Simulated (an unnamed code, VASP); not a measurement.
# Timings for Rb3NbS4: PBE and r²SCAN

The system is a periodic cell of composition Rb3NbS4. A run at the r²SCAN level (32 atoms, 3×3×3 k mesh) needed 4.2 min in VASP, on one NVIDIA H100 GPU and 4 MPI ranks on an AMD EPYC 7R13 (Zen 3).

Cell: 32 atoms, space group Pnma, edges of 9.653, 11.134 and 9.778 Å, angles of 90°, 32.84 Å³ per atom. Single point with forces, stress and field gradients, computed with VASP 6.6.1. Settings: plane waves to 440 eV with PAW (Nb_sv, Rb_sv, S); a 3×3×3 k mesh; no spin polarisation. r²SCAN took 4.2 min on one NVIDIA H100 GPU and 4 MPI ranks on an AMD EPYC 7R13 (Zen 3). Result: gap 2.79 eV, pressure −0.4 GPa, largest force 0.144 eV/Å.

The time of r²SCAN includes a first step with PBE, which took 2.0 min. A busy host probably lengthened the run of r²SCAN.

Starting cell: 32 atoms, space group Pnma, edges of 9.653, 11.134 and 9.778 Å, angles of 90°, 32.84 Å³ per atom. Relaxation of the atoms, run with the unnamed code. Further output: populations, fields on a grid and field gradients. Settings: plane waves to 420 eV with PAW; a 3×3×3 k mesh; no spin polarisation; PBE. Result: gap 2.47 eV.

Each step of the r²SCAN run was launched with `mpirun -np 4 vasp_std > vasp.out`.

Times are wall-clock times, each measured once on a shared host, where other jobs can slow it. Other jobs may have used the GPU too. The unnamed code was a development build of December 2026. Gaps are read on the k mesh, which can miss the band edges. Results belong to these settings; their convergence is not shown here.
